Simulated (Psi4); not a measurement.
What r²SCAN and B3LYP cost for C2H4Cl

C2H4Cl has 7 atoms, and is taken here with a charge of −1 and with spin multiplicity 1. A run at the B3LYP/6-311+G** level (98 basis functions) finished in 27 s in Psi4, on 1 thread of an Intel Xeon at 2.6 GHz (Ice Lake).

Neighbour distances: C–Cl 1.91 Å, C–C 1.43 Å, C–H 1.07 to 1.09 Å. Single points, computed with Psi4 1.11.

Method  Basis                     Energy (hartree)  HOMO–LUMO gap (eV)  Wall time  Hardware                                       Notes
r²SCAN  6-311+G** (98 functions)  −538.73981        2.86                56 s       1 thread, Intel Xeon at 2.6 GHz (Ice Lake)     also forces
HF      3-21G (39 functions)      −534.84025        11.95               1.5 s      1 thread, Intel Xeon 6975P-C (Granite Rapids)
B3LYP   6-311+G** (98 functions)  −538.84705        3.27                27 s       1 thread, Intel Xeon at 2.6 GHz (Ice Lake)     also forces
HSE06   6-311+G** (98 functions)  −538.59571        2.93                51 s       1 thread, Intel Xeon 6975P-C (Granite Rapids)  also forces
TPSSh   6-311+G** (98 functions)  −538.84539        2.89                54 s       1 thread, Intel Xeon 6975P-C (Granite Rapids)  also forces

No ratio to r²SCAN/6-311+G** is drawn for B3LYP/6-311+G**, HSE06/6-311+G** or TPSSh/6-311+G**, since the runs differ in hardware or settings. The highest filled level lies above zero in at least one run, where the extra charge is then held only by the finite basis.

The B3LYP/6-311+G** run was launched with:
    python calc.py

Times are wall-clock times, each measured once on a host shared with other jobs, which makes it rough. Results belong to these settings; their convergence is not shown here.
